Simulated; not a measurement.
# How long does RPA@PBE take for C6H16Ge?

C6H16Ge has 23 atoms, and is taken here as neutral and with spin multiplicity 1. A run at the RPA@PBE/def2-TZVP level (330 basis functions) took 22 s, on 4 threads of an Arm Neoverse V1, building on an earlier run. Every run below took under a minute.

Neighbour distances: Ge–C 1.97 to 2.00 Å, C–C 1.53 Å, C–H 1.11 Å. Single points, run with an electronic-structure code. Settings: no search from other starts. Hardware for each run: 4 threads of an Arm Neoverse V1.

| Method | Basis | Energy (hartree) | Correlation energy (hartree) | HOMO–LUMO gap (eV) | Wall time | Notes |
| --- | --- | --- | --- | --- | --- | --- |
| BLYP-D4 | def2-TZVP (330 functions) | −2315.31813 | – | 6.00 | 7.0 s | started from an earlier run |
| revPBE-D4 | def2-TZVP (330 functions) | −2315.20190 | – | 6.15 | 7.0 s | started from an earlier run |
| B97M-V | def2-TZVP (330 functions) | −2315.00009 | – | 6.47 | 28 s | started from an earlier run |
| r²SCAN-D4 | def2-TZVP (330 functions) | −2315.22762 | – | 6.99 | 13 s | started from an earlier run |
| HF | STO-3G (64 functions) | −2285.58798 | – | 21.17 | 0.45 s |  |
| PBE0-D4 | def2-TZVP (330 functions) | −2314.83951 | – | 8.04 | 14 s | started from an earlier run |
| MP2 | def2-TZVP (330 functions) | −2313.29021 | −1.29915 | – | 16 s | 15 frozen orbitals; started from an earlier run |
| RPA@PBE | def2-TZVP (330 functions) | −2314.06912 | −2.15877 | – | 22 s | 15 frozen orbitals; started from an earlier run |

No ratio to BLYP-D4/def2-TZVP is drawn for the higher levels, because of a start from an earlier run.

The RPA@PBE/def2-TZVP run was launched with `dft run in.yaml --threads 4 --pin off --events-out ev --progress --plain --max-ram 4787MiB`.

Each time is the wall time of a single run on a shared host, where other jobs can slow it. The times of the program are those of a development build of December 2026. The results hold for the settings shown, and need not be converged.
